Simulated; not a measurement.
# The cost of calculations on Li3Mg

The system is a crystal of composition Li3Mg. A relaxation of cell and atoms at the r²SCAN level (4 atoms, 18×18×18 k mesh) took 21 min, on 1 thread of an Arm Neoverse V2.

Starting cell: 4 atoms, space group Imm2, edges of 5.851 Å, angles of 149.3°, 63° and 126.5°, 20.35 Å³ per atom. Relaxations of cell and atoms, computed with an electronic-structure code. Settings: an 18×18×18 k mesh; no spin polarisation.

| Method | Basis | Relaxed volume (Å³/atom) | Gap (eV) | Wall time | Hardware |
| --- | --- | --- | --- | --- | --- |
| PBE | PAW, 420 eV | 20.37 | none | 17 min | 1 thread, AMD EPYC (Zen 3) |
| r²SCAN | PAW, 500 eV | 20.70 | none | 21 min | 1 thread, Arm Neoverse V2 |

No ratio is drawn from the two times, since the runs differ in hardware and settings.

The r²SCAN run was launched with `dft run input.yaml --threads 1 --pin off --max-ram 3072MiB --backend cpu --events-out ev --progress --plain --runs-dir out`.

Times are wall-clock times, each measured once on a shared host, where other jobs can slow it. The times of the program are those of a development build of December 2026. Results belong to these settings; their convergence is not shown here.
